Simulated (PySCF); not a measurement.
# C2H11AlN2: results and run times by method

C2H11AlN2 (SMILES C[N](C)[AlH2-][NH3+]) has 16 atoms, and is taken here as neutral and with spin multiplicity 1. A TDDFT calculation at the PBE0/def2-SVPD level (192 basis functions) took 16 s in PySCF, on 1 thread of an Arm Neoverse V2.

Neighbour distances include: Al–N 1.81 to 2.04 Å, C–N 1.45 Å, Al–H 1.56 Å, N–H 1.02 Å. TDDFT calculations with polarisability, computed with PySCF 2.14.0 (with in-house routines). Settings: density fitting. Hardware for each run: 1 thread of an Arm Neoverse V2.

| Method | Basis | Lowest singlet excitation (eV) | HOMO–LUMO gap (eV) | Wall time | Notes |
| --- | --- | --- | --- | --- | --- |
| B97-D | def2-SVP (129 functions) | 3.82 | 3.83 | 14 s | 3 singlets and 5 triplets; continuum solvent, benzene |
| PBE0 | def2-SVPD (192 functions) | 3.73 | 4.70 | 16 s | 6 singlets and 2 triplets |

No cost ratio is given, since the runs differ in settings.

Each time is the wall time of a single run on a host shared with other jobs, which makes it rough. The results hold for the settings shown, and need not be converged.
